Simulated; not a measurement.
# SnSiHCl2F: results and run times by method

SnSiHCl2F (SMILES [H][Sn]([Cl])=[Si](F)Cl) has 6 atoms, and is taken here as neutral and with spin multiplicity 1. A run at the r²SCAN-D4/def2-SVP level (99 basis functions) needed 1.7 s, on 1 thread of an Intel Xeon 6975P-C (Granite Rapids). Every run below took under ten seconds.

Neighbour distances include: Sn–Cl 2.38 Å, Sn–Si 2.91 Å, Si–Cl 2.04 Å, Si–F 1.61 Å. Single points, run with an electronic-structure code. Each one ran with 1 thread of an Intel Xeon 6975P-C (Granite Rapids).
- r²SCAN-D4 (def2-SVP, 99 functions; no search from other starts; core potential): 1.7 s; energy −1524.21230 hartree, HOMO–LUMO gap 1.50 eV
- HF (STO-3G, 60 functions): 0.72 s; energy −7256.71308 hartree

No ratio is drawn from the two times, since the runs differ in settings.

The r²SCAN-D4/def2-SVP run was launched with `dft run input.yaml --threads 1 --pin off --max-ram 2610MiB --events-out events.jsonl --progress --plain --runs-dir runs`.

Each time is the wall time of a single run on a shared host, where other jobs can slow it. The program was a development build of December 2026, and later builds may differ in speed. Unless noted, its times include a search for a lower state from other starts. Results belong to these settings; their convergence is not shown here.
